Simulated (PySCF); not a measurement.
# What PBE and PBE0 cost for CeN4O12

CeN4O12 has 17 atoms, and is taken here as neutral and with spin multiplicity 1. A run at the PBE0 level (254 basis functions) needed 37 s in PySCF, on 4 threads of an AMD EPYC 7R43 (Zen 3), building on an earlier run. Every run below took under a minute.

Neighbour distances: Ce–O 2.39 Å, Ce–N 2.86 Å, N–O 1.20 to 1.31 Å. Single points with forces, computed with PySCF 2.14.0. Settings: Ce lcecp-2-SVP with ECP46, O def2-SVP, N def2-SVP (254 functions); density fitting; started from an earlier run. Each run used 4 threads of an AMD EPYC 7R43 (Zen 3).
- BLYP: 36 s; energy −1159.08182 hartree, HOMO–LUMO gap 3.07 eV
- PBE: 33 s; energy −1158.18426 hartree, HOMO–LUMO gap 3.05 eV
- M06-L: 47 s; energy −1159.07563 hartree, HOMO–LUMO gap 3.58 eV
- PBE0: 37 s; energy −1158.00507 hartree, HOMO–LUMO gap 5.66 eV

No ratio to PBE is drawn for M06-L or PBE0, because of a start from an earlier run.

The PBE0 run was launched with `OMP_NUM_THREADS=4 python run.py`.

Each time is the wall time of a single run on a host shared with other jobs, which makes it rough. Results belong to these settings; their convergence is not shown here.
